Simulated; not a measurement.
# Timings for Cu3Cl4: PBE, RPA@PBE and more

Cu3Cl4 has 7 atoms, and is taken here as neutral and with spin multiplicity 2. A run at the RPA@PBE/def2-TZVP level (283 basis functions) finished in 28 s, on 4 threads of an Arm Neoverse V1, building on an earlier run. Every run below took under five minutes.

Neighbour distances: Cu–Cu 2.37 Å, Cu–Cl 2.12 to 2.29 Å. Single points, run with an electronic-structure code. Settings: unrestricted; no search from other starts. Hardware for each run: 4 threads of an Arm Neoverse V1.

| Method | Basis | Energy (hartree) | Correlation energy (hartree) | Dipole (D) | Wall time | Notes |
| --- | --- | --- | --- | --- | --- | --- |
| LDA | def2-TZVP (283 functions) | −6748.52834 | – | – | 7.5 s | started from an earlier run |
| PBE-D4 | def2-TZVP (283 functions) | −6761.25616 | – | 3.69 | 16 s | started from an earlier run; also forces |
| r²SCAN-D4 | def2-TZVP (283 functions) | −6762.57759 | – | – | 43 s | started from an earlier run |
| HF | STO-3G (90 functions) | −6679.84916 | – | – | 25 s |  |
| PBE0-D4 | def2-TZVP (283 functions) | −6761.37755 | – | – | 53 s | started from an earlier run |
| PBE-QIDH | def2-TZVP (283 functions) | −6760.16745 | – | – | 73 s | 47 frozen orbitals; started from an earlier run |
| MP2 | def2-TZVP (283 functions) | −6757.12577 | −1.96649 | – | 40 s | 47 frozen orbitals; started from an earlier run |
| RPA@PBE | def2-TZVP (283 functions) | −6757.73536 | −2.87034 | – | 28 s | 47 frozen orbitals; started from an earlier run |

No ratio to PBE-D4/def2-TZVP is drawn for the higher levels, since the runs differ in settings. ⟨S²⟩ of the unrestricted determinant reaches 4.67, against 0.75 for a pure spin state.

The RPA@PBE/def2-TZVP run was launched with `dft run in.yaml --threads 4 --pin off --events-out ev --progress --plain --max-ram 4787MiB`.

Each time is the wall time of a single run on a host shared with other jobs, which makes it rough. The program was a development build of December 2026, and later builds may differ in speed. The results hold for the settings shown, and need not be converged.
